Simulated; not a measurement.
# The cost of calculations on NbTe2

The system is a slab of composition NbTe2. A relaxation of the atoms and part of the cell at the r²SCAN level (3 atoms, 15×15×1 k mesh) needed 3.0 min, on 2 threads of an Intel Xeon at 2.7 GHz. Every run below took under five minutes.

Starting cell: 3 atoms, edges of 3.594, 3.594 and 33.344 Å, angles of 90°, 90° and 120°. Relaxations of the atoms and part of the cell, computed with an electronic-structure code. Further output: fields on a grid. Settings: a 15×15×1 k mesh; no spin polarisation. Hardware for each run: 2 threads of an Intel Xeon at 2.7 GHz.
- LDA (plane waves to 420 eV with PAW): 1.8 min; no gap
- PBE (plane waves to 420 eV with PAW): 95 s; no gap
- r²SCAN (plane waves to 500 eV with PAW): 3.0 min; no gap

No ratio to PBE is drawn for r²SCAN, since the runs differ in settings.

The r²SCAN run was launched with `dft run input.yaml --threads 2 --pin off --max-ram 5120MiB --backend cpu --events-out ev --progress --plain --runs-dir out`.

Times are wall-clock times, each measured once on a shared host, where other jobs can slow it. The program was a development build of December 2026, and later builds may differ in speed. Results belong to these settings; their convergence is not shown here.
